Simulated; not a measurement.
# MnF2: results and run times by method

The system is a crystal of composition MnF2. A run at the r²SCAN level (12 atoms, 4×4×4 k mesh) finished in 2.1 min, on 1 thread of a virtual AMD Turin (Zen 5). Every run below took under five minutes.

Cell: 12 atoms, space group Pbcn, edges of 4.938, 5.807 and 5.362 Å, angles of 90°, 12.81 Å³ per atom. Single points with forces, stress and populations, run with an electronic-structure code. Settings: a 4×4×4 k mesh; spin-polarised.

| Method | Basis | Gap (eV) | Pressure (GPa) | Largest force (eV/Å) | Net moment (μB) | Wall time | Hardware |
| --- | --- | --- | --- | --- | --- | --- | --- |
| PBE | PAW, 420 eV | 1.36 | 3.9 | 0.062 | 20.00 | 1.9 min | 1 thread, AMD EPYC 7R43 (Zen 3) |
| r²SCAN | PAW, 500 eV | 2.05 | 0.0 | 0.011 | 20.00 | 2.1 min | 1 thread, virtual AMD Turin (Zen 5) |

No ratio is drawn from the two times, since the runs differ in hardware and settings.

The r²SCAN run was launched with `dft run input.yaml --threads 1 --pin off --max-ram 3072MiB --backend cpu --events-out ev --progress --plain --runs-dir out`.

Times are wall-clock times, each measured once on a shared host, where other jobs can slow it. The times of the program are those of a development build of December 2026. Gaps are read on the k mesh, which can miss the band edges. Some runs may not have reached the lowest state. Results belong to these settings; their convergence is not shown here.
